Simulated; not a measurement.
# The cost of calculations on C6H5FO2

C6H5FO2 (SMILES O=COC1=C(F)CC=C1) has 14 atoms, and is taken here as neutral and with spin multiplicity 1. A run at the r²SCAN-D4/def2-SVP level (151 basis functions) finished in 2.2 s, on 4 threads of an Arm Neoverse V1.

Neighbour distances: C–F 1.33 Å, C–O 1.19 to 1.38 Å, C–C 1.34 to 1.49 Å, C–H 1.07 to 1.10 Å. Single points, run with an electronic-structure code. Each run used 4 threads of an Arm Neoverse V1.

| Method | Basis | Energy (hartree) | Wall time | Notes |
| --- | --- | --- | --- | --- |
| r²SCAN-D4 | def2-SVP (151 functions) | −481.27860 | 2.2 s | no search from other starts |
| HF | STO-3G (50 functions) | −472.98932 | 0.24 s |  |

No ratio is drawn from the two times, since the runs differ in settings.

The r²SCAN-D4/def2-SVP run was launched with `dft run input.yaml --threads 4 --pin off --max-ram 7830MiB --events-out events.jsonl --progress --plain --runs-dir runs`.

Each time is the wall time of a single run on a host shared with other jobs, which makes it rough. The program was a development build of December 2026, and later builds may differ in speed. Unless noted, its times include a search for a lower state from other starts. The results hold for the settings shown, and need not be converged.
